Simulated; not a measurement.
# How long does PBE0 take for C4H12Cl4Ga2N2?

C4H12Cl4Ga2N2 has 24 atoms, and is taken here with a charge of +1 and with spin multiplicity 2. A run at the PBE0-D4/def2-TZVP level (502 basis functions) took 13 s, on one NVIDIA H100 GPU and 2 threads of an AMD EPYC 7R13 (Zen 3). Every run below took under a minute.

Neighbour distances include: Ga–Ga 2.84 Å, Ga–Cl 2.16 Å, Ga–N 2.00 Å, C–N 1.48 Å. Single points, computed with an electronic-structure code. Settings: def2-TZVP (502 functions); unrestricted; no search from other starts; density fitting. Each run used one NVIDIA H100 GPU and 2 threads of an AMD EPYC 7R13 (Zen 3).

| Method | Energy (hartree) | Wall time | Notes |
| --- | --- | --- | --- |
| PBE-D4 | −5958.14490 | 8.0 s | started from an earlier run |
| PBE0-D4 | −5958.38801 | 13 s |  |
| r²SCAN0-D4 | −5959.41450 | 12 s | started from an earlier run |

No ratio to PBE-D4 is drawn for PBE0-D4 or r²SCAN0-D4, because of different settings or a start from an earlier run. A busy host probably lengthened the run of PBE0-D4.

The starting geometry is the same as above. Geometry optimisation, computed with an electronic-structure code. Settings: def2-SVP (280 functions); unrestricted; no search from other starts. r²SCAN-D4 took 57 s on one NVIDIA H100 GPU and 2 threads of an AMD EPYC 7R13 (Zen 3). Result: energy −5958.13233 hartree.

The PBE0-D4/def2-TZVP run was launched with `dft run in.yaml --threads 2 --pin off --events-out ev --progress --plain --max-ram 32768MiB --backend cuda --devices 0, --max-vram 18GiB`.

Times are wall-clock times, each measured once on a host shared with other jobs, which makes it rough. Other jobs may have used the GPU too. The times of the program are those of a development build of December 2026. The results hold for the settings shown, and need not be converged.
